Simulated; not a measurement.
# Timings for Hf32H2O62: PBEsol and HSE06

The system is a supercell of composition Hf32H2O62. A run at the HSE06 level (96 atoms, 1×1×1 shifted k mesh) needed 50 s, on one NVIDIA GB200 GPU and 8 threads of an Arm Neoverse V2.

Cell: 96 atoms, edges of 10.457, 10.035 and 10.083 Å, angles of 90°, 11.02 Å³ per atom. Single point with forces, populations and analysis of states, computed with an electronic-structure code. Settings: plane waves to 420 eV with PAW; a 1×1×1 shifted k mesh; no spin polarisation; symmetry off. HSE06 took 50 s on one NVIDIA GB200 GPU and 8 threads of an Arm Neoverse V2. Result: gap 2.19 eV, largest force 0.190 eV/Å.

Starting cell: 96 atoms, edges of 10.457, 10.035 and 10.083 Å, angles of 90°, 11.02 Å³ per atom. Its atoms' positions may differ from those above. Relaxation of the atoms, run with an electronic-structure code. Further output: populations. Settings: plane waves to 420 eV with PAW; a 1×1×1 shifted k mesh; no spin polarisation; symmetry off. PBEsol took 14 s on one NVIDIA GB200 GPU and 8 threads of an Arm Neoverse V2. Result: gap 1.31 eV.

The HSE06 run was launched with `dft run in.yaml --threads 8 --pin off --max-ram 118750MiB --runs-dir r --events-out ev --progress --plain --backend cuda --devices 0, --max-vram 170GiB`.

Times are wall-clock times, each measured once on a shared host, where other jobs can slow it. Other jobs may have used the GPU too. The program was a development build of December 2026, and later builds may differ in speed. Gaps lie between the cell's highest filled and lowest empty level on the k mesh. Results belong to these settings; their convergence is not shown here.
